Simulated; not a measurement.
# GeH2SeO at 6 levels of theory: results, times and hardware

GeH2SeO has 5 atoms, and is taken here as neutral and with spin multiplicity 1. A run at the CCSD(T)/def2-TZVPP level (155 basis functions) took 62 s, on 2 threads of an Arm Neoverse V1.

Neighbour distances: Ge–Se 2.17 Å, O–H 0.96 to 0.97 Å. No bond of normal length joins H2O and GeSe, which come within 2.46 Å. Single points, run with an electronic-structure code. Settings: def2-TZVPP (155 functions). Each run used 2 threads of an Arm Neoverse V1.

| Method | Energy (hartree) | Correlation energy (hartree) | HOMO–LUMO gap (eV) | Wall time | Notes |
| --- | --- | --- | --- | --- | --- |
| PBE-D4 | −4554.32216 | – | – | 2.0 s |  |
| r²SCAN-D4 | −4555.00829 | – | – | 4.2 s |  |
| B3LYP-D4 | −4555.15927 | – | – | 3.3 s |  |
| PBE0-D4 | −4554.44278 | – | 4.71 | 2.9 s |  |
| ωB97M-V | −4554.79307 | – | – | 12 s |  |
| CCSD(T) | −4552.10352 | −0.78759 | – | 62 s | 19 frozen orbitals |

With matching settings and hardware, r²SCAN-D4 took about 2.2 times as long as PBE-D4, ωB97M-V about 6.1 times and CCSD(T) about 31 times.

The CCSD(T) run was launched with `dft run in.yaml --threads 2 --pin off --events-out ev --progress --plain --max-ram 4352MiB`.

Times are wall-clock times, each measured once on a host shared with other jobs, which makes it rough. The program was a development build of December 2026, and later builds may differ in speed. Unless noted, its times include a search for a lower state from other starts. The results hold for the settings shown, and need not be converged.
